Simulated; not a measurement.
# Mg2Si: results and run times by method

The system is a periodic cell of composition Mg2Si. A run at the PBE0 level (96 atoms, 1×1×1 shifted k mesh) needed 66 s, on one NVIDIA GB300 GPU and 8 threads of an Arm Neoverse V2.

Cell: 96 atoms, space group P1, edges of 12.649, 12.649 and 12.409 Å, angles of 90°, 20.68 Å³ per atom. Single points with forces, populations and analysis of states, computed with an electronic-structure code. Settings: plane waves to 420 eV with PAW; a 1×1×1 shifted k mesh; no spin polarisation; symmetry off. Each run used one NVIDIA GB300 GPU and 8 threads of an Arm Neoverse V2.
- PBEsol (also stress): 5.9 s; gap 0.43 eV, largest force 1.540 eV/Å
- PBE0: 66 s; gap 1.57 eV, largest force 1.642 eV/Å

No cost ratio is given, since the runs differ in settings. The gap is 1.14 eV wider with PBE0 than with PBEsol. The forces show that the atoms are well away from equilibrium.

Each time is the wall time of a single run on a shared host, where other jobs can slow it. Other jobs may have used the GPU too. The times of the program are those of a development build of December 2026. Gaps are read on the k mesh, which can miss the band edges. Results belong to these settings; their convergence is not shown here.
